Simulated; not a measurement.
# Timings for C5H9BCl2: HF and r²SCAN

C5H9BCl2 (SMILES C=C(B(Cl)Cl)C(C)C) has 17 atoms, and is taken here as neutral and with spin multiplicity 1. A run at the r²SCAN-D4/def2-SVP level (165 basis functions) finished in 2.7 s, on 4 threads of an Arm Neoverse V1. Every run below took under ten seconds.

Neighbour distances: B–Cl 1.72 to 1.73 Å, C–C 1.34 to 1.53 Å, B–C 1.57 Å, C–H 1.08 to 1.10 Å. Single points, run with an electronic-structure code. Each run used 4 threads of an Arm Neoverse V1.

| Method | Basis | Energy (hartree) | Wall time | Notes |
| --- | --- | --- | --- | --- |
| r²SCAN-D4 | def2-SVP (165 functions) | −1140.63286 | 2.7 s | no search from other starts |
| HF | STO-3G (57 functions) | −1125.87469 | 0.28 s |  |

No cost ratio is given, since the runs differ in settings.

The r²SCAN-D4/def2-SVP run was launched with `dft run input.yaml --threads 4 --pin off --max-ram 7830MiB --events-out events.jsonl --progress --plain --runs-dir runs`.

Times are wall-clock times, each measured once on a host shared with other jobs, which makes it rough. The program was a development build of December 2026, and later builds may differ in speed. Unless noted, its times include a search for a lower state from other starts. Results belong to these settings; their convergence is not shown here.
